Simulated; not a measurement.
# How long does CCSD(T) take for CH4BeO?

CH4BeO (SMILES [BeH][O]C) has 7 atoms, and is taken here as neutral and with spin multiplicity 1. A run at the CCSD(T)/def2-TZVPP level (137 basis functions) took 38 s, on 1 thread of an AMD EPYC (Zen 3). Every run below took under a minute.

Neighbour distances: C–O 1.38 Å, Be–O 1.39 Å, C–H 1.11 Å, Be–H 1.33 Å. Single points, computed with an electronic-structure code. Each one ran with 1 thread of an AMD EPYC (Zen 3).

| Method | Basis | Energy (hartree) | Correlation energy (hartree) | HOMO–LUMO gap (eV) | Dipole (D) | Wall time | Notes |
| --- | --- | --- | --- | --- | --- | --- | --- |
| PBE0 | def2-TZVPD (135 functions) | −130.40256 | – | 8.62 | 1.55 | 7.8 s | also forces |
| CCSD(T) | def2-TZVPP (137 functions) | −130.31699 | −0.53292 | – | – | 38 s | 2 frozen orbitals |

No ratio is drawn from the two times, since the runs differ in settings.

Another geometry was used too. Neighbour distances: C–O 1.37 Å, Be–O 1.37 Å, C–H 1.10 Å, Be–H 1.26 Å. Single point, run with an electronic-structure code. Settings: def2-SVP (57 functions); no search from other starts. r²SCAN-D4 took 2.6 s on 1 thread of an AMD EPYC (Zen 3). Result: energy −130.32925 hartree.

The CCSD(T)/def2-TZVPP run was launched with `dft run input.yaml --threads 1 --pin off --max-ram 2610MiB --events-out events.jsonl --progress --plain --runs-dir runs`.

Each time is the wall time of a single run on a shared host, where other jobs can slow it. The times of the program are those of a development build of December 2026. Unless noted, its times include a search for a lower state from other starts. The results hold for the settings shown, and need not be converged.
